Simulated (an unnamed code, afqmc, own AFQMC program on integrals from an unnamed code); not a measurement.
ZrNH3 at 12 levels of theory: results, times and hardware

ZrNH3 has 5 atoms, and is taken here as neutral and with spin multiplicity 3, which need not be its ground state. A run at the CCSDT(Q)/def2-SVP level (60 basis functions) needed 38 s in the unnamed code, on one NVIDIA H100 GPU and 2 threads of an AMD EPYC 7R13 (Zen 3).

Neighbour distances: Zr–N 2.45 Å, N–H 1.02 Å. Single points, run with the unnamed code. Settings: core potential.

Method    Basis                       Energy (hartree)  Correlation energy (hartree)  Dipole (D)  Wall time  Hardware                                            Notes
BLYP      def2-SVP (60 functions)     −103.37597        –                             –           21 s       1 thread, AMD EPYC 7R13 (Zen 3)                     unrestricted
PBE       def2-SVP (60 functions)     −103.36417        –                             –           57 s       1 thread, AMD EPYC 7R13 (Zen 3)                     unrestricted
r²SCAN    def2-SVP (60 functions)     −103.41409        –                             4.50        1.8 min    1 thread, AMD EPYC 7R13 (Zen 3)                     unrestricted; also forces
HF        def2-SVP (60 functions)     −102.60366        –                             –           9.5 s      1 thread, AMD EPYC 7R13 (Zen 3)                     unrestricted
B3LYP     def2-SVP (60 functions)     −103.45283        –                             –           8.0 s      1 thread, AMD EPYC 7R13 (Zen 3)                     unrestricted
PBE0      def2-SVP (60 functions)     −103.35154        –                             4.45        11 s       1 thread, AMD EPYC 7R13 (Zen 3)                     unrestricted; also forces
ωB97M-V   def2-SVP (60 functions)     −103.31588        –                             4.71        55 s       1 thread, AMD EPYC 7R13 (Zen 3)                     unrestricted; also forces
B2PLYP    def2-SVP (60 functions)     −103.21051        –                             –           15 s       1 thread, AMD EPYC 7R13 (Zen 3)                     5 frozen orbitals; unrestricted
RPA@PBE   def2-SVP (60 functions)     −103.00315        −0.42459                      –           49 s       1 thread, AMD EPYC 7R13 (Zen 3)                     5 frozen orbitals; unrestricted
CCSD(T)   def2-SVP (60 functions)     −102.86603        −0.26770                      –           81 s       1 thread, AMD EPYC 7R13 (Zen 3)                     5 frozen orbitals; restricted open-shell; also forces
CCSD(T)   def2-TZVPP (129 functions)  −103.00616        −0.32919                      –           39 s       1 × NVIDIA H100 + 2 threads, AMD EPYC 7R13 (Zen 3)  5 frozen orbitals; restricted open-shell; also forces
CCSDT(Q)  def2-SVP (60 functions)     −102.86829        −0.26995                      –           38 s       1 × NVIDIA H100 + 2 threads, AMD EPYC 7R13 (Zen 3)  5 frozen orbitals; restricted open-shell

No ratio to PBE/def2-SVP is drawn for the higher levels, because of different hardware or settings or searches for a lower state. ⟨S²⟩ of the unrestricted determinant reaches 2.39, against 2.00 for a pure spin state. CCSDT(Q)/def2-SVP lies 2.26 millihartree below CCSD(T)/def2-SVP.

Another geometry was used too. Neighbour distances: Zr–N 2.24 Å, N–H 1.02 Å. Single point, computed with afqmc (an in-house AFQMC program). Settings: def2-TZVP (89 functions); unrestricted; 12 correlated electrons; integrals made beforehand. AFQMC/CISD (phaseless, with the CISD trial state; statistical error 0.19 millihartree) result: energy −102.98764 hartree.

The CCSDT(Q)/def2-SVP run was launched with:
    dft run in.yaml --threads 2 --pin off --events-out ev --progress --plain --max-ram 24576MiB --backend cuda --devices 0, --max-vram 18GiB

Times are wall-clock times, each measured once on a shared host, where other jobs can slow it. Other jobs may have used the GPU too. The unnamed code was a development build of December 2026, and later builds may differ in speed. Unless noted, its times include a search for a lower state from other starts. Results belong to these settings; their convergence is not shown here.
